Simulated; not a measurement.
# The cost of calculations on CAlGa

CAlGa has 3 atoms, and is taken here as neutral and with spin multiplicity 3, which need not be its ground state. A run at the CCSDT(Q)/cc-pVTZ level (107 basis functions) took 65 s, on one NVIDIA H100 GPU and 2 threads of an AMD EPYC 7R13 (Zen 3). Every run below took under five minutes.

Neighbour distances: Ga–Al 2.79 Å, Al–C 1.95 Å. Single points, computed with an electronic-structure code. Settings: cc-pVTZ (107 functions); unrestricted.

| Method | Energy (hartree) | Correlation energy (hartree) | Wall time | Hardware | Notes |
| --- | --- | --- | --- | --- | --- |
| PBE | −2204.75328 | – | 15 s | 1 × NVIDIA H100 + 2 threads, AMD EPYC 7R13 (Zen 3) |  |
| r²SCAN | −2205.16545 | – | 50 s | 1 × NVIDIA H100 + 2 threads, AMD EPYC 7R13 (Zen 3) |  |
| HF | −2202.93669 | – | 32 s | 1 thread, AMD EPYC 7R13 (Zen 3) |  |
| B3LYP | −2205.29847 | – | 32 s | 1 × NVIDIA H100 + 2 threads, AMD EPYC 7R13 (Zen 3) |  |
| PBE0 | −2204.80928 | – | 37 s | 1 × NVIDIA H100 + 2 threads, AMD EPYC 7R13 (Zen 3) |  |
| ωB97M-V | −2205.08811 | – | 33 s | 1 × NVIDIA H100 + 2 threads, AMD EPYC 7R13 (Zen 3) |  |
| B2PLYP | −2204.65796 | – | 23 s | 1 × NVIDIA H100 + 2 threads, AMD EPYC 7R13 (Zen 3) | 20 frozen orbitals |
| RPA@PBE | −2203.29990 | −0.43677 | 34 s | 1 × NVIDIA H100 + 2 threads, AMD EPYC 7R13 (Zen 3) | 20 frozen orbitals |
| CCSD(T) | −2203.16768 | −0.23097 | 31 s | 1 × NVIDIA H100 + 2 threads, AMD EPYC 7R13 (Zen 3) | 20 frozen orbitals |
| CCSDT(Q) | −2203.17419 | −0.23748 | 65 s | 1 × NVIDIA H100 + 2 threads, AMD EPYC 7R13 (Zen 3) | 20 frozen orbitals |

No ratio to PBE is drawn for the higher levels, because of searches for a lower state. ⟨S²⟩ of the unrestricted determinant reaches 2.98, against 2.00 for a pure spin state. CCSDT(Q) lies 6.51 millihartree below CCSD(T). The T1 diagnostic reaches 0.078, so coupled cluster is less dependable here than usual.

The CCSDT(Q) run was launched with `dft run in.yaml --threads 2 --pin off --events-out ev --progress --plain --max-ram 24576MiB --backend cuda --devices 0, --max-vram 18GiB`.

Times are wall-clock times, each measured once on a host shared with other jobs, which makes it rough. Other jobs may have used the GPU too. The program was a development build of December 2026, and later builds may differ in speed. Unless noted, its times include a search for a lower state from other starts. The results hold for the settings shown, and need not be converged.
